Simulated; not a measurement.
# The cost of calculations on C5H3N2

C5H3N2 (SMILES C#Cc1c[n-]cn1) has 10 atoms, and is taken here with a charge of −1 and with spin multiplicity 1. A run at the r²SCAN-D4/def2-SVPD level (164 basis functions) needed 1.9 s, on 4 threads of an Arm Neoverse V1. Every run below took under ten seconds.

Neighbour distances: C–N 1.32 to 1.37 Å, C–C 1.21 to 1.40 Å, C–H 1.05 to 1.08 Å. Single points, run with an electronic-structure code. Hardware for each run: 4 threads of an Arm Neoverse V1.
- r²SCAN-D4 (def2-SVPD, 164 functions; no search from other starts): 1.9 s; energy −301.43007 hartree
- HF (STO-3G, 38 functions): 0.14 s; energy −296.03592 hartree

No cost ratio is given, since the runs differ in settings.

The r²SCAN-D4/def2-SVPD run was launched with `dft run input.yaml --threads 4 --pin off --max-ram 7830MiB --events-out events.jsonl --progress --plain --runs-dir runs`.

Each time is the wall time of a single run on a host shared with other jobs, which makes it rough. The times of the program are those of a development build of December 2026. Unless noted, its times include a search for a lower state from other starts. The results hold for the settings shown, and need not be converged.
